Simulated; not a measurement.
What PBE0 and CCSD(T) cost for CCuP

CCuP (SMILES P#[C][Cu]) has 3 atoms, and is taken here as neutral and with spin multiplicity 3, which need not be its ground state. A run at the CCSD(T)/def2-TZVPP level (137 basis functions) took 2.5 min, on 1 thread of an AMD EPYC 7R43 (Zen 3).

Neighbour distances: Cu–C 1.93 Å, C–P 1.56 Å. Single points, computed with an electronic-structure code. Settings: unrestricted. Each run used 1 thread of an AMD EPYC 7R43 (Zen 3).

Method   Basis                       Energy (hartree)  Correlation energy (hartree)  Dipole (D)  Wall time  Notes
PBE0     def2-TZVPD (128 functions)  −2019.42677       –                             0.04        21 s       also forces
CCSD(T)  def2-TZVPP (137 functions)  −2018.48894       −0.99687                      –           2.5 min    11 frozen orbitals

No cost ratio is given, since the runs differ in settings. ⟨S²⟩ of the unrestricted determinant reaches 2.59, against 2.00 for a pure spin state. The T1 diagnostic reaches 0.064, so coupled cluster is less dependable here than usual.

The CCSD(T)/def2-TZVPP run was launched with:
    dft run input.yaml --threads 1 --pin off --max-ram 2610MiB --events-out events.jsonl --progress --plain --runs-dir runs

Times are wall-clock times, each measured once on a shared host, where other jobs can slow it. The times of the program are those of a development build of December 2026. Unless noted, its times include a search for a lower state from other starts. The results hold for the settings shown, and need not be converged.
